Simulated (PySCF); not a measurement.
# What WP04 and B3LYP cost for C6H10OSe

C6H10OSe (SMILES O=C1CCCCC1[SeH]) has 18 atoms, and is taken here as neutral and with spin multiplicity 1. A run at the B3LYP/def2-SVP level (180 basis functions) took 13 s in PySCF, on 1 thread of an Intel Xeon Platinum 8581C (Emerald Rapids).

Neighbour distances include: C–Se 1.99 Å, C–O 1.20 Å, C–C 1.51 to 1.53 Å, Se–H 1.46 Å. NMR calculation, run with PySCF 2.14.0 (with in-house routines). Settings: pcSseg-1 (210 functions); density fitting; continuum solvent, methanol. WP04 took 32 s on 1 thread of an Intel Xeon Platinum 8581C (Emerald Rapids). Result: mean C shielding 100.5 ppm, mean H shielding 29.67 ppm, HOMO–LUMO gap 4.62 eV.

The geometry is the same as above. Single point, computed with PySCF 2.14.0 (with in-house routines). Settings: def2-SVP (180 functions); density fitting; continuum solvent, methanol. B3LYP took 13 s on 1 thread of an Intel Xeon Platinum 8581C (Emerald Rapids). Result: energy −2710.96060 hartree, HOMO–LUMO gap 5.41 eV, dipole 5.60 D.

Times are wall-clock times, each measured once on a host shared with other jobs, which makes it rough. Results belong to these settings; their convergence is not shown here.
